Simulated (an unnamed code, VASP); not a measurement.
# Timings for Na6MnCl8: PBE and r²SCAN

The system is a crystal of composition Na6MnCl8. A run at the r²SCAN level (15 atoms, 5×5×5 k mesh) needed 19 min in VASP, with 1 MPI rank on an AMD EPYC (Zen 5).

Starting cell: 15 atoms, space group Fm-3m, edges of 7.866 Å, angles of 60°, 22.95 Å³ per atom. Relaxation of cell and atoms, computed with the unnamed code. Further output: populations. Settings: plane waves to 420 eV with PAW; a 4×4×4 k mesh; spin-polarised; PBE. Result: relaxed volume 24.24 Å³/atom, gap 2.55 eV, net moment 5.00 μB.

Another cell: 15 atoms, space group Fm-3m, edges of 8.046 Å, angles of 60°, 24.55 Å³ per atom. Single point with forces and stress, run with VASP 6.6.1. Settings: plane waves to 520 eV with PAW (Cl, Mn_pv, Na_pv); a 5×5×5 k mesh; no spin polarisation. r²SCAN took 19 min with 1 MPI rank on an AMD EPYC (Zen 5). Result: no gap, pressure −3.3 GPa, largest force 0.836 eV/Å.

The forces show that the atoms are well away from equilibrium. The time of r²SCAN includes a first step with PBE, which took 5.1 min.

Each step of the r²SCAN run was launched with `mpirun -np 1 vasp_std > vasp.out`.

Each time is the wall time of a single run on a host shared with other jobs, which makes it rough. Gaps are read on the k mesh, which can miss the band edges. Results belong to these settings; their convergence is not shown here.
